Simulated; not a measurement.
The cost of calculations on Si3H8O2

Si3H8O2 (SMILES O[SiH2][SiH](O)[SiH3]) has 13 atoms, and is taken here as neutral and with spin multiplicity 1. A run at the CCSD(T)/def2-TZVPP level (300 basis functions) finished in 5.7 min, on 4 threads of an Arm Neoverse V1. Every run below took under ten minutes.

Neighbour distances: Si–Si 2.34 to 2.35 Å, Si–O 1.66 to 1.67 Å, Si–H 1.49 Å, O–H 0.96 Å. Single points, computed with an electronic-structure code. Hardware for each run: 4 threads of an Arm Neoverse V1.

Method     Basis                       Energy (hartree)  Correlation energy (hartree)  HOMO–LUMO gap (eV)  Dipole (D)  Wall time  Notes
PBE-D4     def2-TZVPP (300 functions)  −1023.30164       –                             4.63                2.35        4.3 s      also forces
r²SCAN-D4  def2-TZVPP (300 functions)  −1023.76121       –                             5.16                2.41        7.0 s      also forces
B3LYP-D4   def2-TZVPP (300 functions)  −1024.00221       –                             6.21                2.43        8.0 s      also forces
PBE0-D4    def2-TZVPP (300 functions)  −1023.39157       –                             6.59                –           5.5 s
ωB97X-V    def2-TZVPP (300 functions)  −1023.72656       –                             10.84               –           13 s
B2PLYP     def2-TZVPP (300 functions)  −1023.44903       –                             –                   –           8.5 s      17 frozen orbitals
MP2        def2-QZVPP (564 functions)  −1022.32641       −0.92347                      –                   –           37 s       17 frozen orbitals
CCSD(T)    def2-TZVPP (300 functions)  −1022.31521       −0.94689                      –                   –           5.7 min    17 frozen orbitals

On like hardware and at like settings, r²SCAN-D4/def2-TZVPP took about 1.6 times as long as PBE-D4/def2-TZVPP, and B3LYP-D4/def2-TZVPP about 1.9 times. No ratio to PBE-D4/def2-TZVPP is drawn for the other higher levels, since the runs differ in settings.

The CCSD(T)/def2-TZVPP run was launched with:
    dft run in.yaml --threads 4 --pin off --events-out ev --progress --plain --max-ram 10444MiB

Each time is the wall time of a single run on a host shared with other jobs, which makes it rough. The program was a development build of December 2026, and later builds may differ in speed. Unless noted, its times include a search for a lower state from other starts. The results hold for the settings shown, and need not be converged.
